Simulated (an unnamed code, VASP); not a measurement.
# How long does r²SCAN take for BiSe3?

The system is a crystal of composition BiSe3. A relaxation of cell and atoms at the r²SCAN level (4 atoms, 10×10×10 k mesh) took 7.2 min in VASP, with 1 MPI rank on an Intel Xeon.

Starting cell: 4 atoms, space group Pm-3m, edges of 4.548 Å, angles of 90°, 23.51 Å³ per atom. Relaxation of cell and atoms, computed with VASP 6.6.1. Settings: plane waves to 600 eV with PAW (Bi_d, Se); a 10×10×10 k mesh; no spin polarisation. r²SCAN took 7.2 min with 1 MPI rank on an Intel Xeon. Result: relaxed volume 23.28 Å³/atom, no gap.

The time of r²SCAN includes a first step with PBE, which took 40 s.

Starting cell: 4 atoms, space group Pm-3m, edges of 4.832 Å, angles of 90°, 28.20 Å³ per atom. Relaxation of cell and atoms, run with the unnamed code. Settings: plane waves to 420 eV with PAW; a 4×4×4 k mesh; no spin polarisation; PBE. Result: relaxed volume 23.59 Å³/atom, no gap.

Each step of the r²SCAN run was launched with `mpirun -np 1 vasp_std > vasp.out`.

Each time is the wall time of a single run on a host shared with other jobs, which makes it rough. The unnamed code was a development build of December 2026. Results belong to these settings; their convergence is not shown here.
